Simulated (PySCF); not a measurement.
[The picture that belongs here is missing.]

Figure 1: BH9O2Si3 (SMILES B[SiH2]O[SiH2]O[SiH3]). Three frontier orbitals at ±0.08 Å⁻³ᐟ² (orange and purple are the two phases), in no order.

Geometry: GFN2-xTB.

Computed with PBE0/def2-SVP (PySCF).

```xyz
15

B     2.4492    0.9423   -0.0916
Si    1.6514   -0.6217    0.7684
O     0.5253   -1.3376   -0.1880
Si   -0.8455   -1.2068   -1.0215
O    -1.8306   -0.1133   -0.3425
Si   -2.1335    0.9727    0.8154
H     3.3434    1.5115    0.4041
H     2.0695    1.3556   -1.1183
H     0.9677   -0.3318    2.0473
H     2.5306   -1.7764    1.0276
H    -1.5036   -2.4995   -0.9332
H    -0.5486   -0.6925   -2.3525
H    -2.2466    0.2849    2.1014
H    -1.0384    1.9481    0.8556
H    -3.3947    1.5726    0.3870
```

Order the three orbitals by energy and name them.

Answer. C is the HOMO−1 (−8.59 eV). Its weight (Hirshfeld) is mainly on O3 (25 %), O5 (20 %), Si2 (15 %), H10 (10 %), Si6 (10 %) and H15 (5 %). B is the HOMO (−8.01 eV). By Hirshfeld shares it lies mainly on O3 (25 %), B1 (15 %), Si2 (15 %), Si4 (10 %), H12 (10 %) and H11 (10 %). A is the LUMO (−2.73 eV). By Hirshfeld shares it lies mainly on B1 (60 %), Si2 (15 %), H8 (5 %) and H7 (5 %).

What is the HOMO–LUMO gap?

Answer. 5.28 eV between the orbital energies.

The PBE0/pcSseg-1 NMR shielding run behind this (15 atoms in its input) took 26 s of wall time on one thread (processor not recorded).
